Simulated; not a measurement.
# GaNH2O at 2 levels of theory: results, times and hardware

GaNH2O (SMILES N[O][Ga]) has 5 atoms, and is taken here as neutral and with spin multiplicity 1. A run at the r²SCAN-D4/def2-SVP level (70 basis functions) needed 2.5 s, on 1 thread of an AMD EPYC (Zen 3).

Neighbour distances: Ga–O 1.74 Å, N–O 1.44 Å, N–H 1.02 Å. Single points, computed with an electronic-structure code. Hardware for each run: 1 thread of an AMD EPYC (Zen 3).

| Method | Basis | Energy (hartree) | Wall time | Notes |
| --- | --- | --- | --- | --- |
| r²SCAN-D4 | def2-SVP (70 functions) | −2055.56566 | 2.5 s | no search from other starts |
| HF | STO-3G (30 functions) | −2029.54872 | 1.6 s |  |

No ratio is drawn from the two times, since the runs differ in settings.

The r²SCAN-D4/def2-SVP run was launched with `dft run input.yaml --threads 1 --pin off --max-ram 2610MiB --events-out events.jsonl --progress --plain --runs-dir runs`.

Each time is the wall time of a single run on a shared host, where other jobs can slow it. The times of the program are those of a development build of December 2026. Unless noted, its times include a search for a lower state from other starts. Results belong to these settings; their convergence is not shown here.
